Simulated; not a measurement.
# Timings for C8O8Zr: PBE and B3LYP

C8O8Zr has 17 atoms, and is taken here as neutral and with spin multiplicity 1. A geometry optimisation at the B3LYP/def2-TZVP level (536 basis functions) needed 3.5 min, on 8 threads of an Arm Neoverse N1. Every run below took under five minutes.

Neighbour distances at the start: Zr–C 2.36 Å, C–O 1.14 Å. Geometry optimisations, run with an electronic-structure code. Settings: core potential.
- PBE (def2-SVP, 255 functions): 21 s on 8 threads of an Intel Xeon Platinum 8259CL (Cascade Lake); energy −952.13800 hartree
- B3LYP (def2-TZVP, 536 functions): 3.5 min on 8 threads of an Arm Neoverse N1; energy −954.14867 hartree

No ratio is drawn from the two times, since the runs differ in hardware and settings.

The B3LYP/def2-TZVP run was launched with `dft run input.yaml --threads 8 --pin off --max-ram 24576MiB --backend cpu --events-out ev --progress --plain --runs-dir out`.

Times are wall-clock times, each measured once on a shared host, where other jobs can slow it. The program was a development build of December 2026, and later builds may differ in speed. Unless noted, its times include a search for a lower state from other starts. The results hold for the settings shown, and need not be converged.
